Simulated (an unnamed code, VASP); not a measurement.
# ReS: results and run times by method

The system is a crystal of composition ReS. A run at the HSE06 level (2 atoms, 6×6×6 k mesh) needed 2.0 min in the unnamed code, on 1 thread of an Intel Xeon at 2.5 GHz (Skylake/Cascade Lake).

Cell: 2 atoms, space group Fm-3m, edges of 3.481 Å, angles of 60°, 14.92 Å³ per atom. Single points with forces and stress, computed with the unnamed code.

| Method | Basis | k mesh | Gap (eV) | Pressure (GPa) | Net moment (μB) | Wall time | Hardware | Notes |
| --- | --- | --- | --- | --- | --- | --- | --- | --- |
| PBE | PAW, 420 eV | 14×14×14 | none | 0.0 | – | 2.9 s | 1 thread, Arm Neoverse V1 | no spin polarisation |
| r²SCAN | PAW, 500 eV | 14×14×14 | none | −2.5 | – | 9.2 s | 1 thread, Intel Xeon at 2.5 GHz (Skylake/Cascade Lake) | no spin polarisation |
| HSE06 | PAW, 420 eV | 6×6×6 | none | 2.5 | 2.03 | 2.0 min | 1 thread, Intel Xeon at 2.5 GHz (Skylake/Cascade Lake) | spin-polarised; also populations |

No ratio to PBE is drawn for r²SCAN or HSE06, since the runs differ in hardware and settings.

Starting cell: 2 atoms, space group Fm-3m, edges of 3.347 Å, angles of 60°, 13.26 Å³ per atom. Relaxations of cell and atoms, computed with VASP 6.6.1. Settings: plane waves to 600 eV with PAW (Re, S); an 8×8×8 k mesh.

| Method | Relaxed volume (Å³/atom) | Gap (eV) | Net moment (μB) | Hardware | Notes |
| --- | --- | --- | --- | --- | --- |
| PBE | 15.03 | none | – | 1 MPI rank, Intel Xeon 6975P-C (Granite Rapids) | no spin polarisation |
| r²SCAN | 15.43 | none | 1.91 | 1 MPI rank, Intel Xeon Platinum 8259CL (Cascade Lake) | spin-polarised; also populations |

The HSE06 run was launched with `dft run input.yaml --threads 1 --pin off --max-ram 2560MiB --backend cpu --events-out ev --progress --plain --runs-dir out`.

Times are wall-clock times, each measured once on a shared host, where other jobs can slow it. The unnamed code was a development build of December 2026, and later builds may differ in speed. Some runs may not have reached the lowest state. Results belong to these settings; their convergence is not shown here.
